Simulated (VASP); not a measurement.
# Si2C2 at 3 levels of theory: results, times and hardware

The system is an interface cell of composition Si2C2. A run at the HSE06 level (4 atoms, 4×3×4 k mesh) finished in 4.8 min in VASP, with 1 MPI rank on an Intel Xeon (Emerald Rapids). Every run below took under five minutes.

Cell: 4 atoms, edges of 3.096, 4.378 and 3.077 Å, angles of 90°. Single points with forces and stress, run with VASP 6.6.1. Settings: no spin polarisation. Hardware for each run: 1 MPI rank on an Intel Xeon (Emerald Rapids).
- PBEsol (plane waves to 520 eV with PAW (C, Si); 6×4×6 mesh; also fields on a grid): 11 s; gap 1.19 eV, largest force 0.001 eV/Å
- r²SCAN (plane waves to 580 eV with PAW (C, Si); 4×3×4 mesh): 24 s; gap 1.67 eV, largest force 0.009 eV/Å
- HSE06 (plane waves to 520 eV with PAW (C, Si); 4×3×4 mesh; also fields on a grid): 4.8 min; gap 2.19 eV, largest force 0.007 eV/Å

No ratio to PBEsol is drawn for r²SCAN or HSE06, since the runs differ in settings. The times of r²SCAN and HSE06 include a first step with PBE, which took 7.3 s and 5.6 s.

Each step of the HSE06 run was launched with `mpirun -np 1 vasp_std > vasp.out`.

Times are wall-clock times, each measured once on a shared host, where other jobs can slow it. Gaps lie between the cell's highest filled and lowest empty level on the k mesh. Results belong to these settings; their convergence is not shown here.
